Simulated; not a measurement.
# CH5BSi2: results and run times by method

CH5BSi2 has 9 atoms, and is taken here as neutral and with spin multiplicity 1. A run at the CCSD(T)/def2-TZVPP level (216 basis functions) needed 50 s, on 2 threads of an Arm Neoverse V2. Every run below took under a minute.

Neighbour distances: Si–C 1.65 to 1.68 Å, B–Si 1.94 Å, Si–H 1.48 Å, B–H 1.20 to 1.24 Å. Single points, run with an electronic-structure code. Settings: def2-TZVPP (216 functions). Each run used 2 threads of an Arm Neoverse V2.
- PBE-D4: 2.1 s; energy −644.45871 hartree
- r²SCAN-D4: 4.1 s; energy −644.75095 hartree
- B3LYP-D4: 2.5 s; energy −644.90992 hartree
- PBE0-D4: 2.9 s; energy −644.51625 hartree, HOMO–LUMO gap 4.02 eV
- ωB97M-V: 9.0 s; energy −644.76170 hartree
- CCSD(T) (12 frozen orbitals): 50 s; energy −643.78478 hartree, correlation energy −0.57821 hartree

With matching settings and hardware, r²SCAN-D4 took about 1.9 times as long as PBE-D4, ωB97M-V about 4.2 times and CCSD(T) about 23 times.

The CCSD(T) run was launched with `dft run in.yaml --threads 2 --pin off --events-out ev --progress --plain --max-ram 4352MiB`.

Each time is the wall time of a single run on a shared host, where other jobs can slow it. The program was a development build of December 2026, and later builds may differ in speed. Unless noted, its times include a search for a lower state from other starts. Results belong to these settings; their convergence is not shown here.
